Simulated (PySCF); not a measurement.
How long does PBE0 take for C4H6O4Th?

C4H6O4Th has 15 atoms, and is taken here with a charge of +2 and with spin multiplicity 1. A run at the PBE0 level (229 basis functions) finished in 21 s in PySCF, on 4 threads of an Arm Neoverse V1, building on an earlier run. Every run below took under a minute.

Neighbour distances include: Th–O 2.26 to 2.27 Å, Th–C 2.70 Å, C–O 1.30 to 1.31 Å, C–C 1.46 Å. Single points with forces, run with PySCF 2.14.0. Settings: Th Stuttgart RSC 1997 with ECP60, O def2-SVP, C def2-SVP, H def2-SVP (229 functions); density fitting; started from an earlier run. Hardware for each run: 4 threads of an Arm Neoverse V1.

Method  Energy (hartree)  HOMO–LUMO gap (eV)  Wall time
TPSS    −863.74703        3.89                33 s
r²SCAN  −863.67882        4.19                33 s
PBE0    −863.29083        6.28                21 s

No ratio to TPSS is drawn for PBE0, because of a start from an earlier run.

The PBE0 run was launched with:
    OMP_NUM_THREADS=4 python run.py

Times are wall-clock times, each measured once on a shared host, where other jobs can slow it. Results belong to these settings; their convergence is not shown here.
